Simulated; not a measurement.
# The cost of calculations on C3H4N

C3H4N (SMILES CC#C[NH-]) has 8 atoms, and is taken here with a charge of −1 and with spin multiplicity 1. A run at the CCSD(T)/def2-TZVPPD level (216 basis functions) needed 1.8 min, on 2 threads of an Arm Neoverse V1.

Neighbour distances: C–N 1.29 Å, C–C 1.26 to 1.48 Å, N–H 1.02 Å, C–H 1.10 to 1.11 Å. Single points, run with an electronic-structure code. Settings: def2-TZVPPD (216 functions). Each one ran with 2 threads of an Arm Neoverse V1.
- PBE-D4: 2.6 s; energy −171.27031 hartree
- r²SCAN-D4: 5.5 s; energy −171.37874 hartree
- B3LYP-D4: 3.5 s; energy −171.49712 hartree
- PBE0-D4: 4.8 s; energy −171.27364 hartree, HOMO–LUMO gap 3.64 eV
- ωB97M-V: 14 s; energy −171.40410 hartree
- CCSD(T) (4 frozen orbitals): 1.8 min; energy −171.11099 hartree, correlation energy −0.76213 hartree

On like hardware and at like settings, r²SCAN-D4 took about 2.2 times as long as PBE-D4, ωB97M-V about 5.3 times and CCSD(T) about 42 times. The highest filled level lies above zero in at least one run, where the extra charge is then held only by the finite basis.

The CCSD(T) run was launched with `dft run in.yaml --threads 2 --pin off --events-out ev --progress --plain --max-ram 4352MiB`.

Each time is the wall time of a single run on a host shared with other jobs, which makes it rough. The program was a development build of December 2026, and later builds may differ in speed. Unless noted, its times include a search for a lower state from other starts. Results belong to these settings; their convergence is not shown here.
